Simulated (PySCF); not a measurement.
# How long does ωB97X take for HgH4O2?

HgH4O2 has 7 atoms, and is taken here with a charge of +2 and with spin multiplicity 1. A run at the ωB97X level (80 basis functions) took 8.6 s in PySCF, on 2 threads of an Arm Neoverse V1, building on an earlier run. Every run below took under ten seconds.

Neighbour distances: Hg–O 2.06 Å, O–H 0.98 Å. Single points with forces, computed with PySCF 2.14.0. Settings: Hg def2-SVP with ECP60, O def2-SVP, H def2-SVP (80 functions); density fitting; started from an earlier run. Hardware for each run: 2 threads of an Arm Neoverse V1.

| Method | Energy (hartree) | HOMO–LUMO gap (eV) | Wall time |
| --- | --- | --- | --- |
| BLYP | −305.40994 | 4.29 | 4.6 s |
| r²SCAN | −305.45324 | 5.00 | 7.5 s |
| HF | −303.76583 | 16.27 | 1.0 s |
| ωB97X | −305.46524 | 12.31 | 8.6 s |

No ratio to BLYP is drawn for r²SCAN or ωB97X, because of a start from an earlier run.

The ωB97X run was launched with `OMP_NUM_THREADS=2 python run.py`.

Each time is the wall time of a single run on a shared host, where other jobs can slow it. Results belong to these settings; their convergence is not shown here.
